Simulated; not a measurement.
C3H5ClOS at 11 levels of theory: results, times and hardware

C3H5ClOS (SMILES CSC(=O)CCl) has 11 atoms, and is taken here as neutral and with spin multiplicity 1. A run at the CCSD(T)/def2-TZVPP level (278 basis functions) took 4.9 min, on 4 threads of an Arm Neoverse V2.

Neighbour distances include: C–Cl 1.78 Å, C–S 1.76 to 1.79 Å, C–O 1.20 Å, C–C 1.52 Å. Single points, computed with an electronic-structure code. Each run used 4 threads of an Arm Neoverse V2.

Method        Basis                       Energy (hartree)  Correlation energy (hartree)  HOMO–LUMO gap (eV)  Dipole (D)  Wall time  Notes
BLYP-D4       def2-TZVPP (278 functions)  −1051.00482       –                             4.00                –           2.2 s
revPBE-D4     def2-TZVPP (278 functions)  −1050.87424       –                             3.99                –           2.2 s
B97M-V        def2-TZVPP (278 functions)  −1050.81251       –                             4.69                –           10 s
r²SCAN-D4     def2-TZVPP (278 functions)  −1050.89227       –                             4.43                2.27        5.5 s      also forces
CAM-B3LYP-D4  def2-TZVPP (278 functions)  −1050.99119       –                             8.80                –           4.0 s
HSE06-D4      def2-TZVPP (278 functions)  −1050.52348       –                             5.54                –           3.8 s
PBE0-D4       def2-TZVPP (278 functions)  −1050.54912       –                             6.32                –           3.5 s
PBE-QIDH      def2-TZVPP (278 functions)  −1050.34048       –                             –                   –           6.5 s      14 frozen orbitals
MP2           def2-QZVPP (518 functions)  −1049.72013       −1.18121                      –                   –           28 s       14 frozen orbitals
RPA@PBE       def2-TZVPP (278 functions)  −1050.20315       −1.77166                      –                   –           6.5 s      14 frozen orbitals
CCSD(T)       def2-TZVPP (278 functions)  −1049.70267       −1.19638                      –                   –           4.9 min    14 frozen orbitals

At the same numerical settings on the same kind of machine, PBE-QIDH/def2-TZVPP took about 3.0 times as long as BLYP-D4/def2-TZVPP, RPA@PBE/def2-TZVPP about 3.0 times and CCSD(T)/def2-TZVPP about 140 times. No ratio to BLYP-D4/def2-TZVPP is drawn for r²SCAN-D4/def2-TZVPP or MP2/def2-QZVPP, since the runs differ in settings.

The CCSD(T)/def2-TZVPP run was launched with:
    dft run in.yaml --threads 4 --pin off --events-out ev --progress --plain --max-ram 10444MiB

Times are wall-clock times, each measured once on a shared host, where other jobs can slow it. The times of the program are those of a development build of December 2026. Unless noted, its times include a search for a lower state from other starts. The results hold for the settings shown, and need not be converged.
